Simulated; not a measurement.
CHF2O3S: results and run times by method

CHF2O3S has 8 atoms, and is taken here as neutral and with spin multiplicity 2. A run at the CCSD(T)/def2-SVP level (107 basis functions) took 23 s, on 8 threads of an Arm Neoverse V2. Every run below took under a minute.

Neighbour distances: S–O 1.44 to 1.63 Å, C–S 1.82 Å, C–F 1.31 to 1.32 Å, O–H 0.97 Å. Single points, run with an electronic-structure code. Settings: def2-SVP (107 functions); unrestricted. Each one ran with 8 threads of an Arm Neoverse V2.

Method     Energy (hartree)  Correlation energy (hartree)  Wall time  Notes
BLYP       −861.56327        –                             0.93 s
PBE        −861.00933        –                             0.95 s
r²SCAN     −861.39244        –                             2.2 s
HF         −858.76716        –                             0.62 s
CAM-B3LYP  −861.48593        –                             1.5 s
PBE0-D4    −861.02374        –                             1.3 s
ωB97M-V    −861.47275        –                             4.8 s
B2PLYP     −861.09639        –                             1.7 s      11 frozen orbitals
MP2        −859.94320        −1.17604                      0.68 s     11 frozen orbitals
RPA@PBE    −860.41571        −1.73979                      1.6 s      11 frozen orbitals
CCSD(T)    −859.99031        −1.22316                      23 s       11 frozen orbitals

No ratio to PBE is drawn for the higher levels, because of different settings or searches for a lower state. MP2 gives 96 % of the correlation energy of CCSD(T).

The CCSD(T) run was launched with:
    dft run job.yaml --threads 8 --pin off --max-ram 17400MiB --events-out events.jsonl --progress --plain --runs-dir runs

Times are wall-clock times, each measured once on a shared host, where other jobs can slow it. The times of the program are those of a development build of December 2026. Unless noted, its times include a search for a lower state from other starts. The results hold for the settings shown, and need not be converged.
